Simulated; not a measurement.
What LDA and CCSD(T) cost for ZrH3S3Cl

ZrH3S3Cl (SMILES [SH][Zr]([SH])([SH])[Cl]) has 8 atoms, and is taken here as neutral and with spin multiplicity 1. A run at the CCSD(T)/def2-TZVPP level (266 basis functions) took 9.6 s, on one NVIDIA H100 GPU and 2 threads of an AMD EPYC 7R13 (Zen 3).

Neighbour distances: Zr–Cl 2.33 Å, Zr–S 2.42 to 2.43 Å, S–H 1.35 Å. Single points, run with an electronic-structure code. Settings: core potential.

Method     Basis                       Energy (hartree)  Correlation energy (hartree)  HOMO–LUMO gap (eV)  Dipole (D)  Wall time  Hardware                                            Notes
LDA        def2-TZVPP (266 functions)  −1698.20770       –                             3.53                –           3.6 s      2 threads, AMD EPYC 7R13 (Zen 3)
revPBE-D4  def2-TZVPP (266 functions)  −1703.68684       –                             3.61                –           6.0 s      2 threads, AMD EPYC 7R13 (Zen 3)
B97M-V     def2-TZVPP (266 functions)  −1703.52072       –                             4.11                –           23 s       2 threads, AMD EPYC 7R13 (Zen 3)
r²SCAN-D4  def2-TZVPP (266 functions)  −1703.84689       –                             4.01                1.27        13 s       2 threads, AMD EPYC 7R13 (Zen 3)                    also forces
HSE06-D4   def2-TZVPP (266 functions)  −1703.32207       –                             4.77                –           11 s       2 threads, AMD EPYC 7R13 (Zen 3)
PBE0-D4    def2-TZVPP (266 functions)  −1703.35319       –                             5.55                –           11 s       2 threads, AMD EPYC 7R13 (Zen 3)
ωB97X-V    def2-TZVPP (266 functions)  −1703.63720       –                             9.94                –           21 s       2 threads, AMD EPYC 7R13 (Zen 3)
B2PLYP     def2-TZVPP (266 functions)  −1703.32990       –                             –                   –           15 s       2 threads, AMD EPYC 7R13 (Zen 3)                    20 frozen orbitals
MP2        def2-QZVPP (451 functions)  −1701.90691       −1.19673                      –                   –           6.0 s      1 × NVIDIA H100 + 2 threads, AMD EPYC 7R13 (Zen 3)  20 frozen orbitals
RPA@PBE    def2-TZVPP (266 functions)  −1702.32552       −1.74970                      –                   –           14 s       2 threads, AMD EPYC 7R13 (Zen 3)                    20 frozen orbitals
CCSD(T)    def2-TZVPP (266 functions)  −1701.85284       −1.19298                      –                   –           9.6 s      1 × NVIDIA H100 + 2 threads, AMD EPYC 7R13 (Zen 3)  20 frozen orbitals

On like hardware and at like settings, B97M-V/def2-TZVPP took about 6.5 times as long as LDA/def2-TZVPP, PBE0-D4/def2-TZVPP about 3.1 times and B2PLYP/def2-TZVPP about 4.2 times. No ratio to LDA/def2-TZVPP is drawn for some of the others, because of different hardware or settings or possibly different loads on the hosts. A busy host probably lengthened the run of CCSD(T)/def2-TZVPP.

The CCSD(T)/def2-TZVPP run was launched with:
    dft run in.yaml --threads 2 --pin off --events-out ev --progress --plain --max-ram 32768MiB --backend cuda --devices 0, --max-vram 18GiB

Times are wall-clock times, each measured once on a shared host, where other jobs can slow it. Other jobs may have used the GPU too. The times of the program are those of a development build of December 2026. Unless noted, its times include a search for a lower state from other starts. The results hold for the settings shown, and need not be converged.
